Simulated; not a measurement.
# LiFe: results and run times by method

The system is a crystal of composition LiFe. A relaxation of cell and atoms at the r²SCAN level (4 atoms, 12×12×12 k mesh) took 5.3 min, on 1 thread of an Arm Neoverse V1.

Starting cell: 4 atoms, space group Fd-3m, edges of 4.424 Å, angles of 60°, 15.31 Å³ per atom. Relaxation of cell and atoms, computed with an electronic-structure code. Further output: populations. Settings: plane waves to 500 eV with PAW; a 12×12×12 k mesh; spin-polarised. r²SCAN took 5.3 min on 1 thread of an Arm Neoverse V1. Result: relaxed volume 12.98 Å³/atom, no gap, net moment 5.08 μB.

Starting cell: 4 atoms, space group Fd-3m, edges of 4.028 Å, angles of 60°, 11.55 Å³ per atom. Relaxation of cell and atoms, computed with an electronic-structure code. Further output: populations and fields on a grid. Settings: plane waves to 420 eV with PAW; a 12×12×12 k mesh; spin-polarised. PBEsol took 34 s on 1 thread of an Arm Neoverse V2. Result: relaxed volume 11.54 Å³/atom, no gap, net moment 4.12 μB.

The r²SCAN run was launched with `dft run input.yaml --threads 1 --pin off --max-ram 2560MiB --backend cpu --events-out ev --progress --plain --runs-dir out`.

Times are wall-clock times, each measured once on a host shared with other jobs, which makes it rough. The times of the program are those of a development build of December 2026. With spin, its times can include a search for a lower state. Some runs may not have reached the lowest state. The results hold for the settings shown, and need not be converged.
